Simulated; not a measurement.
Timings for SiHSO: PBE, CCSD(T) and more

SiHSO has 4 atoms, and is taken here with a charge of −1 and with spin multiplicity 1. A run at the CCSD(T)/def2-TZVPPD level (156 basis functions) finished in 6.0 s, on 2 threads of an Arm Neoverse V2. Every run below took under ten seconds.

Neighbour distances: Si–S 2.04 Å, Si–O 1.70 Å, O–H 0.97 Å. Single points, run with an electronic-structure code. Settings: def2-TZVPPD (156 functions). Each one ran with 2 threads of an Arm Neoverse V2.

Method     Energy (hartree)  Correlation energy (hartree)  HOMO–LUMO gap (eV)  Wall time  Notes
PBE-D4     −763.29924        –                             –                   1.1 s
r²SCAN-D4  −763.59752        –                             –                   2.5 s
B3LYP-D4   −763.73314        –                             –                   1.6 s
PBE0-D4    −763.34913        –                             4.55                1.5 s
ωB97M-V    −763.63249        –                             –                   4.8 s
CCSD(T)    −762.64389        −0.58209                      –                   6.0 s      11 frozen orbitals

On like hardware and at like settings, r²SCAN-D4 took about 2.1 times as long as PBE-D4, ωB97M-V about 4.2 times and CCSD(T) about 5.2 times.

The CCSD(T) run was launched with:
    dft run in.yaml --threads 2 --pin off --events-out ev --progress --plain --max-ram 4352MiB

Each time is the wall time of a single run on a host shared with other jobs, which makes it rough. The program was a development build of December 2026, and later builds may differ in speed. Unless noted, its times include a search for a lower state from other starts. Results belong to these settings; their convergence is not shown here.
